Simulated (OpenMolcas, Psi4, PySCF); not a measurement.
Ge2H6: results and run times by method

Ge2H6 (SMILES [GeH3][GeH3]) has 8 atoms, and is taken here as neutral and with spin multiplicity 3, which need not be its ground state. A run at the CCSD(T)/6-31G* level (76 basis functions) finished in 3.0 min in Psi4, on 1 thread of an Intel Xeon at 2.5 GHz (Skylake/Cascade Lake).

Neighbour distances: Ge–Ge 2.42 Å, Ge–H 1.54 Å. Single points, computed with Psi4 1.11. Settings: 6-31G* (76 functions); unrestricted.

Method      Energy (hartree)  Correlation energy (hartree)  Wall time  Hardware                                                Notes
PBE         −4156.15040       –                             45 s       1 thread, Intel Xeon at 2.5 GHz (Skylake/Cascade Lake)
r²SCAN      −4156.75443       –                             45 s       1 thread, Intel Xeon 6975P-C (Granite Rapids)           also forces
HF          −4153.37043       –                             9.3 s      1 thread, Intel Xeon at 2.5 GHz (Skylake/Cascade Lake)
B3LYP       −4156.88721       –                             28 s       1 thread, Intel Xeon 6975P-C (Granite Rapids)           also forces
HSE06       −4156.24620       –                             1.9 min    1 thread, Intel Xeon Platinum 8259CL (Cascade Lake)     also forces
PBE0        −4156.25758       –                             21 s       1 thread, Intel Xeon 6975P-C (Granite Rapids)
DSD-PBEP86  −4155.10862       –                             34 s       1 thread, Intel Xeon Platinum 8259CL (Cascade Lake)     18 frozen orbitals; density fitting for correlation
MP2         −4153.86802       −0.49759                      16 s       1 thread, Intel Xeon at 2.5 GHz (Skylake/Cascade Lake)  18 frozen orbitals
MP3         −4153.85651       −0.48608                      16 s       1 thread, Intel Xeon Platinum 8259CL (Cascade Lake)     18 frozen orbitals
CCSD        −4153.88144       −0.51101                      94 s       1 thread, Intel Xeon at 2.5 GHz (Skylake/Cascade Lake)  18 frozen orbitals
CCSD(T)     −4153.89246       −0.52202                      3.0 min    1 thread, Intel Xeon at 2.5 GHz (Skylake/Cascade Lake)  18 frozen orbitals

At the same numerical settings on the same kind of machine, B3LYP took about 0.62 times as long as r²SCAN. A ratio under one can come from fewer iterations or a quieter host. No ratio to r²SCAN is drawn for the other higher levels, since the runs differ in hardware or settings. MP2 gives 95 % of the correlation energy of CCSD(T).

The geometry is the same as above. Single points, run with OpenMolcas 26.06. Settings: 6-31G* (76 functions). Hardware for each run: 1 thread of an AMD EPYC (Zen 3).

Method   Energy (hartree)  Notes
PBE      −4156.15039       unrestricted
r²SCAN   −4156.75485       unrestricted
HF       −4153.37043       unrestricted
PBE0     −4156.25758       unrestricted
CCSD(T)  −4153.89245       18 frozen orbitals; restricted open-shell

The geometry is the same as above. Single points, run with PySCF 2.14.0. Settings: 6-31G* (76 functions); unrestricted. Hardware for each run: 1 thread of an AMD EPYC 7R43 (Zen 3).

Method   Energy (hartree)  Correlation energy (hartree)  Notes
PBE      −4156.15041       –
r²SCAN   −4156.75521       –
CCSD(T)  −4153.89246       −0.52202                      18 frozen orbitals

The CCSD(T) (Psi4) run was launched with:
    python job.py

Times are wall-clock times, each measured once on a host shared with other jobs, which makes it rough. The results hold for the settings shown, and need not be converged.
